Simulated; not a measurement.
# What LDA and CCSD(T) cost for C3H9BF2Si

C3H9BF2Si (SMILES C[Si](C)(C)B(F)F) has 16 atoms, and is taken here as neutral and with spin multiplicity 1. A run at the CCSD(T)/def2-SVP level (147 basis functions) took 19 s, on 8 threads of an Arm Neoverse V1. Every run below took under a minute.

Neighbour distances: Si–C 1.87 to 1.88 Å, B–Si 2.04 Å, B–F 1.32 to 1.33 Å, C–H 1.09 Å. Single points, run with an electronic-structure code. Each one ran with 8 threads of an Arm Neoverse V1.

| Method | Basis | Energy (hartree) | Correlation energy (hartree) | HOMO–LUMO gap (eV) | Dipole (D) | Wall time | Notes |
| --- | --- | --- | --- | --- | --- | --- | --- |
| LDA | def2-TZVPP (354 functions) | −630.21894 | – | 4.96 | – | 2.1 s |  |
| BLYP-D4 | def2-TZVPP (354 functions) | −633.99214 | – | 5.19 | – | 2.4 s |  |
| B97M-V | def2-TZVPP (354 functions) | −633.94504 | – | 5.64 | – | 9.0 s |  |
| r²SCAN-D4 | def2-TZVPP (354 functions) | −633.87806 | – | 5.69 | 1.84 | 5.5 s | also forces |
| HF | 6-31G* (120 functions) | −631.47126 | – | – | – | 0.50 s |  |
| BHLYP-D4 | def2-TZVPP (354 functions) | −633.93086 | – | 9.73 | – | 4.0 s |  |
| HSE06-D4 | def2-TZVPP (354 functions) | −633.56270 | – | 6.64 | – | 4.2 s |  |
| PBE0-D4 | def2-TZVPP (354 functions) | −633.58753 | – | 7.43 | – | 3.9 s |  |
| B2PLYP | def2-TZVPP (354 functions) | −633.70716 | – | – | – | 7.5 s | 11 frozen orbitals |
| MP2 | def2-TZVPP (354 functions) | −632.89587 | −1.24492 | – | – | 5.5 s | 11 frozen orbitals |
| RPA@PBE | def2-TZVPP (354 functions) | −633.60120 | −2.02870 | – | – | 8.0 s | 11 frozen orbitals |
| CCSD(T) | def2-SVP (147 functions) | −632.20719 | −1.07192 | – | – | 19 s | 11 frozen orbitals |

With matching settings and hardware, B2PLYP/def2-TZVPP took about 3.6 times as long as LDA/def2-TZVPP, MP2/def2-TZVPP about 2.6 times and RPA@PBE/def2-TZVPP about 3.8 times. No ratio to LDA/def2-TZVPP is drawn for r²SCAN-D4/def2-TZVPP or CCSD(T)/def2-SVP, since the runs differ in settings.

The CCSD(T)/def2-SVP run was launched with `dft run in.yaml --threads 8 --pin off --events-out ev --progress --plain --max-ram 18278MiB`.

Each time is the wall time of a single run on a host shared with other jobs, which makes it rough. The program was a development build of December 2026, and later builds may differ in speed. Unless noted, its times include a search for a lower state from other starts. Results belong to these settings; their convergence is not shown here.
